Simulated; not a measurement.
# CHBN at 2 levels of theory: results, times and hardware

CHBN (SMILES [B]=[N+]=[CH-]) has 4 atoms, and is taken here as neutral and with spin multiplicity 2. A run at the r²SCAN-D4/def2-SVP level (47 basis functions) needed 4.8 s, on 1 thread of an Intel Xeon at 2.5 GHz (Skylake/Cascade Lake). Every run below took under ten seconds.

Neighbour distances: C–N 1.25 Å, B–N 1.29 Å, C–H 1.09 Å. Single points, run with an electronic-structure code. Settings: unrestricted. Each run used 1 thread of an Intel Xeon at 2.5 GHz (Skylake/Cascade Lake).

| Method | Basis | Energy (hartree) | Wall time | Notes |
| --- | --- | --- | --- | --- |
| r²SCAN-D4 | def2-SVP (47 functions) | −117.96957 | 4.8 s | no search from other starts |
| HF | STO-3G (16 functions) | −115.88986 | 1.3 s |  |

No ratio is drawn from the two times, since the runs differ in settings. ⟨S²⟩ of the unrestricted determinant reaches 1.59, against 0.75 for a pure spin state.

The r²SCAN-D4/def2-SVP run was launched with `dft run input.yaml --threads 1 --pin off --max-ram 2610MiB --events-out events.jsonl --progress --plain --runs-dir runs`.

Times are wall-clock times, each measured once on a host shared with other jobs, which makes it rough. The times of the program are those of a development build of December 2026. Unless noted, its times include a search for a lower state from other starts. The results hold for the settings shown, and need not be converged.
